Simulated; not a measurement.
What PBE and r²SCAN cost for OsZnO3

The system is a crystal of composition OsZnO3. A run at the r²SCAN level (5 atoms, 10×10×10 k mesh) took 3.3 min, on 1 thread of an Arm Neoverse V2. Every run below took under five minutes.

Cell: 5 atoms, space group Immm, edges of 4.631 Å, angles of 133.8°, 103.2° and 94.6°, 13.14 Å³ per atom. Single points with forces, stress and populations, computed with an electronic-structure code. Settings: a 10×10×10 k mesh; spin-polarised. Each run used 1 thread of an Arm Neoverse V2.

Method  Basis        Gap (eV)  Pressure (GPa)  Largest force (eV/Å)  Net moment (μB)  Wall time  Notes
PBE     PAW, 420 eV  none      0.0             0.000                 0.35             2.3 min    started from an earlier run; also bands on a path, DOS, Bader charges and fields on a grid
r²SCAN  PAW, 500 eV  none      −5.1            0.038                 0.87             3.3 min

No ratio is drawn from the two times, since the runs differ in settings.

The r²SCAN run was launched with:
    dft run input.yaml --threads 1 --pin off --max-ram 2560MiB --backend cpu --events-out ev --progress --plain --runs-dir out

Each time is the wall time of a single run on a shared host, where other jobs can slow it. The program was a development build of December 2026, and later builds may differ in speed. With spin, its times can include a search for a lower state. Some runs may not have reached the lowest state. Results belong to these settings; their convergence is not shown here.
